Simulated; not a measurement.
# CH2SSn: results and run times by method

CH2SSn (SMILES [CH2]1[S]=[Sn-]1) has 5 atoms, and is taken here with a charge of −1 and with spin multiplicity 2. A run at the CCSD(T)/def2-SVPD level (95 basis functions) took 59 s, on 2 threads of an AMD EPYC (Zen 3). Every run below took under five minutes.

Neighbour distances: Sn–S 2.57 Å, Sn–C 2.26 Å, C–S 1.83 Å, C–H 1.10 Å. Single points, run with an electronic-structure code. Settings: unrestricted; core potential. Each run used 2 threads of an AMD EPYC (Zen 3).
- PBE0 (def2-TZVPD, 157 functions; also forces): 20 s; energy −651.69390 hartree
- MP2 (def2-TZVPPD, 178 functions; 10 frozen orbitals): 35 s; energy −650.62999 hartree, correlation energy −0.66588 hartree
- CCSD(T) (def2-SVPD, 95 functions; 10 frozen orbitals): 59 s; energy −650.22112 hartree, correlation energy −0.43974 hartree

No ratio to PBE0/def2-TZVPD is drawn for MP2/def2-TZVPPD or CCSD(T)/def2-SVPD, since the runs differ in settings. The highest filled level lies above zero in at least one run, where the extra charge is then held only by the finite basis.

Another geometry was used too. Neighbour distances: Sn–S 2.51 Å, Sn–C 2.23 Å, C–S 1.81 Å, C–H 1.09 Å. Single point, computed with an electronic-structure code. Settings: def2-SVPD (95 functions); unrestricted; no search from other starts; core potential. r²SCAN-D4 took 8.4 s on 2 threads of an AMD EPYC (Zen 3). Result: energy −651.72206 hartree.

The CCSD(T)/def2-SVPD run was launched with `dft run input.yaml --threads 2 --pin off --max-ram 4350MiB --events-out events.jsonl --progress --plain --runs-dir runs`.

Times are wall-clock times, each measured once on a host shared with other jobs, which makes it rough. The times of the program are those of a development build of December 2026. Unless noted, its times include a search for a lower state from other starts. The results hold for the settings shown, and need not be converged.
